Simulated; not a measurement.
What PBE and CCSD(T) cost for Si2H6O2ClF3

Si2H6O2ClF3 has 14 atoms, and is taken here as neutral and with spin multiplicity 1. A run at the CCSD(T)/def2-TZVPP level (365 basis functions) took 25 s, on one NVIDIA H100 GPU and 4 threads of an AMD EPYC 7R13 (Zen 3).

Neighbour distances include: Si–Cl 2.05 Å, Si–F 1.59 to 1.62 Å, Si–O 1.67 to 2.02 Å, Si–H 1.47 to 1.48 Å. No bond of normal length joins Si2H5O2ClF2 and HF, which come within 1.54 Å. The geometry need not be a minimum. Single points, computed with an electronic-structure code.

Method     Basis                       Energy (hartree)  Correlation energy (hartree)  HOMO–LUMO gap (eV)  Wall time  Hardware                                            Notes
BLYP-D4    def2-TZVPP (365 functions)  −1493.26956       –                             –                   7.5 s      1 × NVIDIA H100 + 4 threads, AMD EPYC 7R13 (Zen 3)
PBE-D4     def2-TZVPP (365 functions)  −1492.37995       –                             –                   7.5 s      1 × NVIDIA H100 + 4 threads, AMD EPYC 7R13 (Zen 3)
B97M-V     def2-TZVPP (365 functions)  −1492.88829       –                             –                   9.0 s      1 × NVIDIA H100 + 4 threads, AMD EPYC 7R13 (Zen 3)
r²SCAN-D4  def2-TZVPP (365 functions)  −1493.04208       –                             –                   9.0 s      1 × NVIDIA H100 + 4 threads, AMD EPYC 7R13 (Zen 3)
HF         STO-3G (58 functions)       −1471.19436       –                             –                   0.30 s     4 threads, AMD EPYC 7R13 (Zen 3)
B3LYP-D4   def2-TZVPP (365 functions)  −1493.39028       –                             –                   6.5 s      1 × NVIDIA H100 + 4 threads, AMD EPYC 7R13 (Zen 3)
PBE0-D4    def2-TZVPP (365 functions)  −1492.47637       –                             8.90                8.5 s      1 × NVIDIA H100 + 4 threads, AMD EPYC 7R13 (Zen 3)
ωB97M-V    def2-TZVPP (365 functions)  −1493.13316       –                             –                   8.5 s      1 × NVIDIA H100 + 4 threads, AMD EPYC 7R13 (Zen 3)
PBE-QIDH   def2-TZVPP (365 functions)  −1492.17405       –                             –                   9.0 s      1 × NVIDIA H100 + 4 threads, AMD EPYC 7R13 (Zen 3)  20 frozen orbitals
MP2        def2-QZVPP (675 functions)  −1491.35391       −1.86204                      –                   9.0 s      1 × NVIDIA H100 + 4 threads, AMD EPYC 7R13 (Zen 3)  20 frozen orbitals
RPA@PBE    def2-TZVPP (365 functions)  −1491.97812       −2.65056                      –                   8.0 s      1 × NVIDIA H100 + 4 threads, AMD EPYC 7R13 (Zen 3)  20 frozen orbitals
CCSD(T)    def2-TZVPP (365 functions)  −1491.24332       −1.80453                      –                   25 s       1 × NVIDIA H100 + 4 threads, AMD EPYC 7R13 (Zen 3)  20 frozen orbitals

No ratio to PBE-D4/def2-TZVPP is drawn for the higher levels, because of different settings or a GPU on a shared host.

The CCSD(T)/def2-TZVPP run was launched with:
    dft run in.yaml --threads 4 --pin off --events-out ev --progress --plain --max-ram 66560MiB --backend cuda --devices 0, --max-vram 37GiB

Each time is the wall time of a single run on a shared host, where other jobs can slow it. Other jobs may have used the GPU too. The times of the program are those of a development build of December 2026. Unless noted, its times include a search for a lower state from other starts. Results belong to these settings; their convergence is not shown here.
